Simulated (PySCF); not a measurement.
# C5H5F at 5 levels of theory: results, times and hardware

C5H5F (SMILES C=C(F)C1=CC1) has 11 atoms, and is taken here as neutral and with spin multiplicity 1. An NMR calculation at the B3LYP/pcSseg-2 level (286 basis functions) finished in 36 s in PySCF, on 1 thread of an Arm Neoverse V1. Every run below took under a minute.

Neighbour distances: C–F 1.34 Å, C–C 1.30 to 1.50 Å, C–H 1.09 to 1.10 Å. NMR calculations, run with PySCF 2.14.0 (with in-house routines). Settings: pcSseg-2 (286 functions); density fitting. Each one ran with 1 thread of an Arm Neoverse V1.

| Method | Mean C shielding (ppm) | Mean H shielding (ppm) | HOMO–LUMO gap (eV) | Wall time |
| --- | --- | --- | --- | --- |
| LDA | 71.2 | 26.67 | 3.52 | 42 s |
| PBE | 74.3 | 27.12 | 3.59 | 52 s |
| B3LYP | 73.2 | 27.28 | 5.11 | 36 s |
| BHandHLYP | 77.9 | 27.26 | 7.43 | 39 s |
| PBE0 | 78.1 | 27.11 | 5.51 | 39 s |

With matching settings and hardware, PBE0 took about 0.75 times as long as PBE. A ratio under one can come from fewer iterations or a quieter host.

Each time is the wall time of a single run on a shared host, where other jobs can slow it. Results belong to these settings; their convergence is not shown here.
